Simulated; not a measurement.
# The cost of calculations on B4O5

B4O5 has 9 atoms, and is taken here as neutral and with spin multiplicity 1. A run at the CCSD(T)/def2-SVP level (126 basis functions) took 14 s, on 4 threads of an Intel Xeon Platinum 8488C (Sapphire Rapids), building on an earlier run. Every run below took under a minute.

Neighbour distances: B–O 1.22 to 1.38 Å. Single points, computed with an electronic-structure code. Settings: no search from other starts. Each one ran with 4 threads of an Intel Xeon Platinum 8488C (Sapphire Rapids).

| Method | Basis | Energy (hartree) | Correlation energy (hartree) | HOMO–LUMO gap (eV) | Dipole (D) | Wall time | Notes |
| --- | --- | --- | --- | --- | --- | --- | --- |
| PBE-D4 | def2-TZVP (279 functions) | −475.45918 | – | 3.39 | 1.34 | 2.4 s | started from an earlier run; also forces |
| B97M-V | def2-TZVP (279 functions) | −475.93859 | – | 4.29 | – | 4.4 s | started from an earlier run |
| r²SCAN-D4 | def2-TZVP (279 functions) | −475.75321 | – | 4.03 | – | 3.3 s | started from an earlier run |
| HF | STO-3G (45 functions) | −467.01962 | – | 13.68 | – | 0.15 s |  |
| HSE06-D4 | def2-TZVP (279 functions) | −475.43748 | – | 4.91 | – | 3.2 s | started from an earlier run |
| PBE0-D4 | def2-TZVP (279 functions) | −475.45991 | – | 5.71 | – | 3.8 s | started from an earlier run |
| B2PLYP | def2-TZVP (279 functions) | −475.68701 | – | – | – | 7.0 s | 9 frozen orbitals; started from an earlier run |
| MP2 | def2-TZVP (279 functions) | −475.03041 | −1.46066 | – | – | 4.6 s | 9 frozen orbitals; started from an earlier run |
| CCSD(T) | def2-SVP (126 functions) | −474.23749 | −1.23207 | – | – | 14 s | 9 frozen orbitals; started from an earlier run |

No ratio to PBE-D4/def2-TZVP is drawn for the higher levels, since the runs differ in settings.

The CCSD(T)/def2-SVP run was launched with `dft run in.yaml --threads 4 --pin off --events-out ev --progress --plain --max-ram 4787MiB`.

Each time is the wall time of a single run on a shared host, where other jobs can slow it. The times of the program are those of a development build of December 2026. Results belong to these settings; their convergence is not shown here.
